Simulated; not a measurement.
Timings for CH7BSSi: LDA, CCSD(T) and more

CH7BSSi (SMILES CB[SiH2]S) has 11 atoms, and is taken here as neutral and with spin multiplicity 1. A run at the CCSD(T)/def2-TZVPP level (244 basis functions) took 6.0 min, on 2 threads of an Arm Neoverse V2.

Neighbour distances include: Si–S 2.15 Å, B–Si 2.02 Å, B–C 1.55 Å, S–H 1.34 Å. Single points, computed with an electronic-structure code. Hardware for each run: 2 threads of an Arm Neoverse V2.

Method        Basis                       Energy (hartree)  Correlation energy (hartree)  HOMO–LUMO gap (eV)  Dipole (D)  Wall time  Notes
LDA           def2-TZVPP (244 functions)  −751.65914        –                             2.97                –           1.6 s
revPBE-D4     def2-TZVPP (244 functions)  −754.77106        –                             3.18                –           2.6 s
B97M-V        def2-TZVPP (244 functions)  −754.74129        –                             3.74                –           12 s
r²SCAN-D4     def2-TZVPP (244 functions)  −754.80332        –                             3.72                0.76        6.0 s      also forces
CAM-B3LYP-D4  def2-TZVPP (244 functions)  −754.87911        –                             7.79                –           4.2 s
HSE06-D4      def2-TZVPP (244 functions)  −754.53758        –                             4.53                –           4.0 s
PBE0-D4       def2-TZVPP (244 functions)  −754.55712        –                             5.32                –           3.6 s
B2PLYP        def2-TZVPP (244 functions)  −754.58081        –                             –                   –           7.0 s      12 frozen orbitals
MP2           def2-QZVPP (464 functions)  −753.79437        −0.62255                      –                   –           25 s       12 frozen orbitals
RPA@PBE       def2-TZVPP (244 functions)  −754.15537        −1.05585                      –                   –           6.0 s      12 frozen orbitals
CCSD(T)       def2-TZVPP (244 functions)  −753.81737        −0.66886                      –                   –           6.0 min    12 frozen orbitals

With matching settings and hardware, B2PLYP/def2-TZVPP took about 4.2 times as long as LDA/def2-TZVPP, RPA@PBE/def2-TZVPP about 3.6 times and CCSD(T)/def2-TZVPP about 220 times. No ratio to LDA/def2-TZVPP is drawn for r²SCAN-D4/def2-TZVPP or MP2/def2-QZVPP, since the runs differ in settings.

The CCSD(T)/def2-TZVPP run was launched with:
    dft run in.yaml --threads 2 --pin off --events-out ev --progress --plain --max-ram 4352MiB

Times are wall-clock times, each measured once on a host shared with other jobs, which makes it rough. The program was a development build of December 2026, and later builds may differ in speed. Unless noted, its times include a search for a lower state from other starts. Results belong to these settings; their convergence is not shown here.
